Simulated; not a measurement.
Timings for Zn13H30S13: PBE, PBE0 and more

Zn13H30S13 has 56 atoms, and is taken here with a charge of +1 and with spin multiplicity 2. A run at the PBE0-D4/def2-TZVP level (1285 basis functions) finished in 78 s, on one NVIDIA H100 GPU and 11 threads of an AMD EPYC 7R13 (Zen 3). Every run below took under five minutes.

Neighbour distances: Zn–Zn 2.72 Å, Zn–S 2.29 to 2.65 Å, Zn–H 1.55 to 1.75 Å, S–H 1.36 to 1.37 Å. Single points, computed with an electronic-structure code. Settings: def2-TZVP (1285 functions); unrestricted; no search from other starts; density fitting. Hardware for each run: one NVIDIA H100 GPU and 11 threads of an AMD EPYC 7R13 (Zen 3).

Method             Energy (hartree)  Wall time  Notes
PBE-D4             −28321.42091      22 s       started from an earlier run
r²SCAN-D3(BJ)-ATM  −28326.62052      37 s
PBE0-D4            −28322.08508      78 s

No ratio to PBE-D4 is drawn for r²SCAN-D3(BJ)-ATM or PBE0-D4, since the runs differ in settings.

The PBE0-D4 run was launched with:
    dft run in.yaml --threads 11 --pin off --events-out ev --progress --plain --max-ram 174080MiB --backend cuda --devices 0, --max-vram 75GiB

Times are wall-clock times, each measured once on a shared host, where other jobs can slow it. The program was a development build of December 2026, and later builds may differ in speed. The results hold for the settings shown, and need not be converged.
